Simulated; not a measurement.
# C3H8BOP at 3 levels of theory: results, times and hardware

C3H8BOP (SMILES C=CB(P)OC) has 14 atoms, and is taken here as neutral and with spin multiplicity 1. A run at the CCSD(T)/def2-SVP level (128 basis functions) took 35 s, on 2 threads of an Intel Xeon at 2.7 GHz. Every run below took under a minute.

Neighbour distances include: B–P 1.95 Å, C–O 1.42 Å, B–O 1.37 Å, C–C 1.35 Å. Single points, run with an electronic-structure code. Each one ran with 2 threads of an Intel Xeon at 2.7 GHz.

| Method | Basis | Energy (hartree) | Correlation energy (hartree) | Wall time | Notes |
| --- | --- | --- | --- | --- | --- |
| MP2 | def2-TZVPP (309 functions) | −559.64869 | −0.98770 | 21 s | 10 frozen orbitals |
| CCSD(T) | def2-SVP (128 functions) | −559.19173 | −0.89442 | 35 s | 10 frozen orbitals |

No ratio is drawn from the two times, since the runs differ in settings.

Another geometry was used too. Neighbour distances include: B–P 1.94 Å, C–O 1.40 Å, B–O 1.33 Å, C–C 1.33 Å. Single point, computed with an electronic-structure code. Settings: def2-SVP (128 functions); no search from other starts. r²SCAN-D4 took 3.3 s on 2 threads of an Intel Xeon at 2.7 GHz. Result: energy −560.14826 hartree.

The CCSD(T)/def2-SVP run was launched with `dft run input.yaml --threads 2 --pin off --max-ram 4350MiB --events-out events.jsonl --progress --plain --runs-dir runs`.

Each time is the wall time of a single run on a host shared with other jobs, which makes it rough. The times of the program are those of a development build of December 2026. Unless noted, its times include a search for a lower state from other starts. Results belong to these settings; their convergence is not shown here.
